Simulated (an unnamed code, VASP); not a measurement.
# How long does r²SCAN take for AgHgF3?

The system is a crystal of composition AgHgF3. A relaxation of cell and atoms at the r²SCAN+rVV10 level (10 atoms, 6×6×6 k mesh) finished in 99 s in the unnamed code, on 4 threads of an Arm Neoverse V1.

Starting cell: 10 atoms, space group R3c, edges of 5.555 Å, angles of 68.6°, 14.31 Å³ per atom. Relaxation of cell and atoms, run with the unnamed code. Further output: fields on a grid. Settings: plane waves to 500 eV with PAW; a 6×6×6 k mesh; no spin polarisation. r²SCAN+rVV10 took 99 s on 4 threads of an Arm Neoverse V1. Result: relaxed volume 14.17 Å³/atom, gap 0.28 eV.

The cell is the same as at the start above. Single point with forces and stress, computed with VASP 6.6.1. Settings: plane waves to 600 eV with PAW (Ag, F, Hg); a 4×4×4 k mesh; no spin polarisation; PBEsol. Result: no gap, pressure 0.3 GPa, largest force 0.058 eV/Å.

The r²SCAN+rVV10 run was launched with `dft run input.yaml --threads 4 --pin off --max-ram 4608MiB --backend cpu --events-out ev --progress --plain --runs-dir out`.

Times are wall-clock times, each measured once on a shared host, where other jobs can slow it. The times of the unnamed code are those of a development build of December 2026. Gaps are read on the k mesh, which can miss the band edges. The results hold for the settings shown, and need not be converged.
